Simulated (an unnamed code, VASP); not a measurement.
AgPbSbS3: results and run times by method

The system is a crystal of composition AgPbSbS3. A run at the r²SCAN level (6 atoms, 6×6×6 k mesh) took 17 min in VASP, with 1 MPI rank on an AMD EPYC (Zen 5).

Starting cell: 6 atoms, space group Imm2, edges of 7.020 Å, angles of 146.6°, 131.8° and 60°, 23.48 Å³ per atom. Relaxation of cell and atoms, run with the unnamed code. Settings: plane waves to 420 eV with PAW; an 8×8×8 k mesh; no spin polarisation; PBE. Result: relaxed volume 23.44 Å³/atom, gap 0.03 eV.

Cell: 6 atoms, space group Imm2, edges of 7.020 Å, angles of 146.6°, 131.8° and 60°, 23.48 Å³ per atom. Single point with forces, stress and fields on a grid, run with VASP 6.6.1. Settings: plane waves to 550 eV with PAW (Ag, Pb_d, S, Sb); a 6×6×6 k mesh; no spin polarisation. r²SCAN took 17 min with 1 MPI rank on an AMD EPYC (Zen 5). Result: gap 0.02 eV, pressure −1.4 GPa, largest force 0.111 eV/Å.

The time of r²SCAN includes a first step with PBE, which took 4.5 min.

Each step of the r²SCAN run was launched with:
    mpirun -np 1 vasp_std > vasp.out

Each time is the wall time of a single run on a host shared with other jobs, which makes it rough. Gaps are read on the k mesh, which can miss the band edges. Results belong to these settings; their convergence is not shown here.
